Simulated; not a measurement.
# C2H3InNO at 2 levels of theory: results, times and hardware

C2H3InNO (SMILES [CH3][In][N]=C=O) has 8 atoms, and is taken here as neutral and with spin multiplicity 4, which need not be its ground state. A run at the ωB97M-V/def2-TZVPD level (234 basis functions) took 1.7 min, on 4 threads of an Arm Neoverse V2.

Neighbour distances include: In–N 2.08 Å, In–C 2.20 Å, C–O 1.17 Å, C–N 1.20 Å. Single points with forces, run with an electronic-structure code. Settings: unrestricted; core potential. Each run used 4 threads of an Arm Neoverse V2.
- PBEsol (def2-TZVPP, 216 functions): 25 s; energy −396.80971 hartree, dipole 2.34 D
- ωB97M-V (def2-TZVPD, 234 functions): 1.7 min; energy −397.91008 hartree, dipole 5.76 D

No cost ratio is given, since the runs differ in settings.

The ωB97M-V/def2-TZVPD run was launched with `dft run in.yaml --threads 4 --pin off --events-out ev --progress --plain --max-ram 10444MiB`.

Each time is the wall time of a single run on a host shared with other jobs, which makes it rough. The program was a development build of December 2026, and later builds may differ in speed. Unless noted, its times include a search for a lower state from other starts. The results hold for the settings shown, and need not be converged.
